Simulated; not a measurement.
# How long does CCSD(T) take for SnSiH2F?

SnSiH2F (SMILES [F][Sn]=[SiH2]) has 5 atoms, and is taken here as neutral and with spin multiplicity 2. A run at the CCSD(T)/def2-SVP level (68 basis functions) needed 14 s, on 1 thread of an AMD EPYC 7R43 (Zen 3). Every run below took under a minute.

Neighbour distances: Sn–Si 2.61 Å, Sn–F 1.97 Å, Si–H 1.50 Å. Single points, computed with an electronic-structure code. Settings: unrestricted; core potential. Each run used 1 thread of an AMD EPYC 7R43 (Zen 3).

| Method | Basis | Energy (hartree) | Correlation energy (hartree) | Wall time | Notes |
| --- | --- | --- | --- | --- | --- |
| MP2 | def2-TZVPP (151 functions) | −603.60406 | −0.66136 | 9.6 s | 10 frozen orbitals |
| CCSD(T) | def2-SVP (68 functions) | −603.10370 | −0.40325 | 14 s | 10 frozen orbitals |

No cost ratio is given, since the runs differ in settings.

Another geometry was used too. Neighbour distances: Sn–Si 2.53 Å, Sn–F 2.07 Å, Si–H 1.48 Å. Single point, run with an electronic-structure code. Settings: def2-SVP (68 functions); unrestricted; no search from other starts; core potential. r²SCAN-D4 took 3.3 s on 1 thread of an AMD EPYC 7R43 (Zen 3). Result: energy −604.65712 hartree.

The CCSD(T)/def2-SVP run was launched with `dft run input.yaml --threads 1 --pin off --max-ram 2610MiB --events-out events.jsonl --progress --plain --runs-dir runs`.

Times are wall-clock times, each measured once on a host shared with other jobs, which makes it rough. The times of the program are those of a development build of December 2026. Unless noted, its times include a search for a lower state from other starts. The results hold for the settings shown, and need not be converged.
